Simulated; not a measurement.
# How long does HSE06 take for Si127P?

The system is a supercell of composition Si127P with a charge of −1 per cell. A run at the HSE06 level (128 atoms, 1×1×1 shifted k mesh) finished in 54 s, on one NVIDIA GB300 GPU and 32 threads of an Arm Neoverse V2.

Cell: 128 atoms, edges of 15.366 Å, angles of 60°, 20.04 Å³ per atom. Single points with forces, populations and analysis of states, computed with an electronic-structure code. Settings: a 1×1×1 shifted k mesh; no spin polarisation; symmetry off. Each one ran with one NVIDIA GB300 GPU and 32 threads of an Arm Neoverse V2.
- r²SCAN (plane waves to 500 eV with PAW): 11 s; gap 0.09 eV, largest force 0.030 eV/Å
- HSE06 (plane waves to 420 eV with PAW): 54 s; largest force 0.048 eV/Å

No ratio is drawn from the two times, since the runs differ in settings. At one k point in this cell, the results of HSE06 may be off.

The HSE06 run was launched with `dft run in.yaml --threads 32 --pin off --max-ram 171000MiB --runs-dir r --events-out ev --progress --plain --backend cuda --devices 0,`.

Times are wall-clock times, each measured once on a host shared with other jobs, which makes it rough. Other jobs may have used the GPU too. The times of the program are those of a development build of December 2026. Gaps lie between the cell's highest filled and lowest empty level on the k mesh. Results belong to these settings; their convergence is not shown here.
